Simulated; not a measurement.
# How long does CCSD(T) take for N2H?

N2H has 3 atoms, and is taken here with a charge of +1 and with spin multiplicity 5, which need not be its ground state. A run at the CCSD(T)/def2-QZVPP level (144 basis functions) needed 8.0 s, on 4 threads of an Arm Neoverse V2. Every run below took under a minute.

Neighbour distances: N–N 1.44 Å, N–H 1.03 Å. Single points, computed with an electronic-structure code. Settings: unrestricted.

| Method | Basis | Energy (hartree) | Correlation energy (hartree) | Wall time | Hardware | Notes |
| --- | --- | --- | --- | --- | --- | --- |
| PBE | cc-pVDZ (33 functions) | −109.29346 | – | 0.37 s | 1 thread, AMD EPYC 7R13 (Zen 3) |  |
| r²SCAN | cc-pVDZ (33 functions) | −109.37317 | – | 0.88 s | 1 thread, AMD EPYC 7R13 (Zen 3) |  |
| HF | cc-pVDZ (33 functions) | −108.93720 | – | 0.18 s | 1 thread, AMD EPYC 7R13 (Zen 3) |  |
| B3LYP | cc-pVDZ (33 functions) | −109.42068 | – | 0.39 s | 1 thread, AMD EPYC 7R13 (Zen 3) |  |
| PBE0 | cc-pVDZ (33 functions) | −109.30291 | – | 0.43 s | 1 thread, AMD EPYC 7R13 (Zen 3) |  |
| ωB97M-V | cc-pVDZ (33 functions) | −109.38560 | – | 1.3 s | 1 thread, AMD EPYC 7R13 (Zen 3) |  |
| B2PLYP | cc-pVDZ (33 functions) | −109.32571 | – | 0.49 s | 1 thread, AMD EPYC 7R13 (Zen 3) | 2 frozen orbitals |
| RPA@PBE | cc-pVDZ (33 functions) | −109.28779 | −0.37016 | 0.42 s | 1 thread, AMD EPYC 7R13 (Zen 3) | 2 frozen orbitals |
| CCSD(T) | cc-pVDZ (33 functions) | −109.16726 | −0.23007 | 0.91 s | 1 thread, AMD EPYC 7R13 (Zen 3) | 2 frozen orbitals |
| CCSD(T) | def2-QZVPP (144 functions) | −109.27440 | −0.30153 | 8.0 s | 4 threads, Arm Neoverse V2 | 2 frozen orbitals |
| CCSDT(Q) | cc-pVDZ (33 functions) | −109.16870 | −0.23150 | 8.5 s | 1 thread, AMD EPYC 7R13 (Zen 3) | 2 frozen orbitals |
| CCSDTQ | cc-pVDZ (33 functions) | −109.16872 | −0.23152 | 21 s | 1 × NVIDIA H100 + 2 threads, AMD EPYC 7R13 (Zen 3) | 2 frozen orbitals |

No ratio to PBE/cc-pVDZ is drawn for the higher levels, because of different hardware or settings or searches for a lower state. CCSDTQ/cc-pVDZ lies 1.46 millihartree below CCSD(T)/cc-pVDZ.

The CCSD(T)/def2-QZVPP run was launched with `dft run in.yaml --threads 4 --pin off --events-out ev --progress --plain --max-ram 9574MiB`.

Each time is the wall time of a single run on a host shared with other jobs, which makes it rough. Other jobs may have used the GPU too. The program was a development build of December 2026, and later builds may differ in speed. Unless noted, its times include a search for a lower state from other starts. The results hold for the settings shown, and need not be converged.
